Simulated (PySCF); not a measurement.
# Timings for C7H8OS: HCTH407, PBE0 and more

C7H8OS (SMILES C#CC(C#CC)S(C)=O) has 17 atoms, and is taken here as neutral and with spin multiplicity 1. An NMR calculation at the PBE0/pcSseg-1 level (200 basis functions) took 34 s in PySCF, on 1 thread of an Arm Neoverse V2.

Neighbour distances: S–O 1.46 Å, C–S 1.85 to 1.91 Å, C–C 1.20 to 1.44 Å, C–H 1.05 to 1.09 Å. NMR calculations, computed with PySCF 2.14.0 (with in-house routines). Settings: density fitting. Hardware for each run: 1 thread of an Arm Neoverse V2.

| Method | Basis | Mean C shielding (ppm) | Mean H shielding (ppm) | HOMO–LUMO gap (eV) | Wall time | Notes |
| --- | --- | --- | --- | --- | --- | --- |
| HCTH407 | cc-pVDZ (170 functions) | 137.8 | 29.40 | 4.20 | 38 s |  |
| LC-ωPBE | MINI (57 functions) | 179.0 | 28.24 | 10.05 | 13 s | also field gradients |
| PBE0 | pcSseg-1 (200 functions) | 123.8 | 29.23 | 6.35 | 34 s | also field gradients |

No ratio to HCTH407/cc-pVDZ is drawn for LC-ωPBE/MINI or PBE0/pcSseg-1, since the runs differ in settings.

Each time is the wall time of a single run on a host shared with other jobs, which makes it rough. Results belong to these settings; their convergence is not shown here.
